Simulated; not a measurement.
AuAs at 2 levels of theory: results, times and hardware

The system is a crystal of composition AuAs. A run at the r²SCAN level (2 atoms, 12×12×12 k mesh) took 4.0 s, on 2 threads of an Arm Neoverse V1. Every run below took under ten seconds.

Cell: 2 atoms, space group Fm-3m, edges of 3.838 Å, angles of 60°, 19.99 Å³ per atom. Single points with forces and stress, computed with an electronic-structure code. Settings: no spin polarisation. Hardware for each run: 2 threads of an Arm Neoverse V1.

Method  Basis        k mesh    Gap (eV)  Pressure (GPa)  Wall time
PBE     PAW, 420 eV  6×6×6     none      0.1             0.68 s
r²SCAN  PAW, 500 eV  12×12×12  none      −2.9            4.0 s

No ratio is drawn from the two times, since the runs differ in settings.

The r²SCAN run was launched with:
    dft run input.yaml --threads 2 --pin off --max-ram 2662MiB --backend cpu --events-out ev --progress --plain --runs-dir out

Times are wall-clock times, each measured once on a shared host, where other jobs can slow it. The program was a development build of December 2026, and later builds may differ in speed. Results belong to these settings; their convergence is not shown here.
